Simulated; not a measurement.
What HF and r²SCAN cost for C4H3F4N

C4H3F4N (SMILES C=NC=C(F)C(F)(F)F) has 12 atoms, and is taken here as neutral and with spin multiplicity 1. A run at the r²SCAN-D4/def2-SVP level (141 basis functions) finished in 1.4 s, on 4 threads of an Arm Neoverse V2.

Neighbour distances: C–F 1.33 to 1.34 Å, C–N 1.26 to 1.37 Å, C–C 1.34 to 1.51 Å, C–H 1.08 to 1.09 Å. Single points, run with an electronic-structure code. Hardware for each run: 4 threads of an Arm Neoverse V2.

Method     Basis                     Energy (hartree)  Wall time  Notes
r²SCAN-D4  def2-SVP (141 functions)  −607.55798        1.4 s      no search from other starts
HF         STO-3G (48 functions)     −597.17514        0.16 s

No ratio is drawn from the two times, since the runs differ in settings.

The r²SCAN-D4/def2-SVP run was launched with:
    dft run input.yaml --threads 4 --pin off --max-ram 7830MiB --events-out events.jsonl --progress --plain --runs-dir runs

Times are wall-clock times, each measured once on a host shared with other jobs, which makes it rough. The program was a development build of December 2026, and later builds may differ in speed. Unless noted, its times include a search for a lower state from other starts. The results hold for the settings shown, and need not be converged.
